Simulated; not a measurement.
# What PBE and CCSD(T) cost for LiGeH4

LiGeH4 (SMILES [GeH4].[Li+]) has 6 atoms, and is taken here with a charge of +1 and with spin multiplicity 1. A run at the CCSD(T)/def2-TZVPPD level (144 basis functions) needed 10 s, on 2 threads of an Arm Neoverse V2. Every run below took under a minute.

Neighbour distances: Ge–H 1.52 to 1.59 Å. No bond of normal length joins Li and GeH4, which come within 3.52 Å. Single points, run with an electronic-structure code. Settings: def2-TZVPPD (144 functions). Each run used 2 threads of an Arm Neoverse V2.

| Method | Energy (hartree) | Correlation energy (hartree) | HOMO–LUMO gap (eV) | Wall time | Notes |
| --- | --- | --- | --- | --- | --- |
| PBE-D4 | −2086.32139 | – | – | 1.1 s |  |
| r²SCAN-D4 | −2086.66012 | – | – | 2.2 s |  |
| B3LYP-D4 | −2086.73620 | – | – | 1.5 s |  |
| PBE0-D4 | −2086.38722 | – | 6.08 | 1.1 s |  |
| ωB97M-V | −2086.53107 | – | – | 4.7 s |  |
| CCSD(T) | −2085.26269 | −0.34381 | – | 10 s | 9 frozen orbitals |

At the same numerical settings on the same kind of machine, r²SCAN-D4 took about 2.0 times as long as PBE-D4, ωB97M-V about 4.3 times and CCSD(T) about 9.1 times.

The CCSD(T) run was launched with `dft run in.yaml --threads 2 --pin off --events-out ev --progress --plain --max-ram 5222MiB`.

Times are wall-clock times, each measured once on a shared host, where other jobs can slow it. The program was a development build of December 2026, and later builds may differ in speed. Unless noted, its times include a search for a lower state from other starts. Results belong to these settings; their convergence is not shown here.
